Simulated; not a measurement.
# C5H5N at 5 levels of theory: results, times and hardware

C5H5N (SMILES N#CC=C1CC1) has 11 atoms, and is taken here as neutral and with spin multiplicity 1. A geometry optimisation at the B3LYP-D4/def2-TZVPP level (256 basis functions) needed 64 s, on 4 threads of an Intel Xeon at 2.5 GHz (Skylake/Cascade Lake).

Neighbour distances at the start: C–N 1.18 Å, C–C 1.34 to 1.54 Å, C–H 1.10 Å. Geometry optimisations, computed with an electronic-structure code.
- PBE-D4 (def2-SVP, 109 functions): 8.5 s on 4 threads of an Arm Neoverse N1; energy −247.72064 hartree, dipole 4.38 D
- r²SCAN-D4 (def2-TZVPP, 256 functions): 69 s on 4 threads of an Intel Xeon at 2.5 GHz (Skylake/Cascade Lake); energy −248.15527 hartree, dipole 4.81 D
- HF (6-31G*, 100 functions): 10 s on 4 threads of an Arm Neoverse N1; energy −246.62554 hartree, dipole 4.94 D
- B3LYP-D4 (def2-TZVPP, 256 functions): 64 s on 4 threads of an Intel Xeon at 2.5 GHz (Skylake/Cascade Lake); energy −248.31970 hartree, dipole 4.74 D
- PBE0-D4 (def2-TZVPP, 256 functions): 84 s on 4 threads of an Intel Xeon at 2.5 GHz (Skylake/Cascade Lake); energy −248.00724 hartree, dipole 4.76 D

No ratio to PBE-D4/def2-SVP is drawn for r²SCAN-D4/def2-TZVPP, B3LYP-D4/def2-TZVPP or PBE0-D4/def2-TZVPP, since the runs differ in hardware and settings.

The B3LYP-D4/def2-TZVPP run was launched with `dft run input.yaml --threads 4 --pin off --max-ram 10240MiB --backend cpu --events-out ev --progress --plain --runs-dir out`.

Each time is the wall time of a single run on a host shared with other jobs, which makes it rough. The program was a development build of December 2026, and later builds may differ in speed. Unless noted, its times include a search for a lower state from other starts. Results belong to these settings; their convergence is not shown here.
